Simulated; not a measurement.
# Timings for C4H8GaN: MP2 and CCSD(T)

C4H8GaN (SMILES [CH3][Ga]([CH3])[CH2]C#N) has 14 atoms, and is taken here as neutral and with spin multiplicity 1. A run at the CCSD(T)/def2-SVP level (142 basis functions) took 16 s, on 2 threads of an Intel Xeon 6975P-C (Granite Rapids). Every run below took under a minute.

Neighbour distances: Ga–C 1.97 to 2.04 Å, C–N 1.16 Å, C–C 1.45 Å, C–H 1.10 Å. Single points, run with an electronic-structure code. Each one ran with 2 threads of an Intel Xeon 6975P-C (Granite Rapids).

| Method | Basis | Energy (hartree) | Correlation energy (hartree) | Wall time | Notes |
| --- | --- | --- | --- | --- | --- |
| MP2 | def2-TZVPP (315 functions) | −2135.00590 | −1.09743 | 8.1 s | 14 frozen orbitals |
| CCSD(T) | def2-SVP (142 functions) | −2134.41924 | −0.99843 | 16 s | 14 frozen orbitals |

No cost ratio is given, since the runs differ in settings.

The CCSD(T)/def2-SVP run was launched with `dft run input.yaml --threads 2 --pin off --max-ram 5220MiB --events-out events.jsonl --progress --plain --runs-dir runs`.

Each time is the wall time of a single run on a shared host, where other jobs can slow it. The program was a development build of December 2026, and later builds may differ in speed. Unless noted, its times include a search for a lower state from other starts. The results hold for the settings shown, and need not be converged.
